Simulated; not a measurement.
# What PBE and PBE0 cost for CH3AsCuN

CH3AsCuN has 7 atoms, and is taken here as neutral and with spin multiplicity 3, which need not be its ground state. A run at the PBE0-D4/def2-TZVP level (173 basis functions) finished in 17 s, on 4 threads of an Arm Neoverse V2. Every run below took under a minute.

Neighbour distances: Cu–As 2.33 Å, Cu–C 1.87 Å, C–N 1.17 Å, As–H 1.51 Å. Single points, computed with an electronic-structure code. Settings: def2-TZVP (173 functions); unrestricted; no search from other starts. Hardware for each run: 4 threads of an Arm Neoverse V2.
- PBE-D4 (started from an earlier run): 8.5 s; energy −3970.24700 hartree
- r²SCAN-D4 (started from an earlier run): 22 s; energy −3970.86437 hartree
- PBE0-D4: 17 s; energy −3970.30141 hartree

No ratio to PBE-D4 is drawn for r²SCAN-D4 or PBE0-D4, because of different settings or a start from an earlier run.

The PBE0-D4 run was launched with `dft run in.yaml --threads 4 --pin off --events-out ev --progress --plain --max-ram 3916MiB`.

Each time is the wall time of a single run on a shared host, where other jobs can slow it. The times of the program are those of a development build of December 2026. Results belong to these settings; their convergence is not shown here.
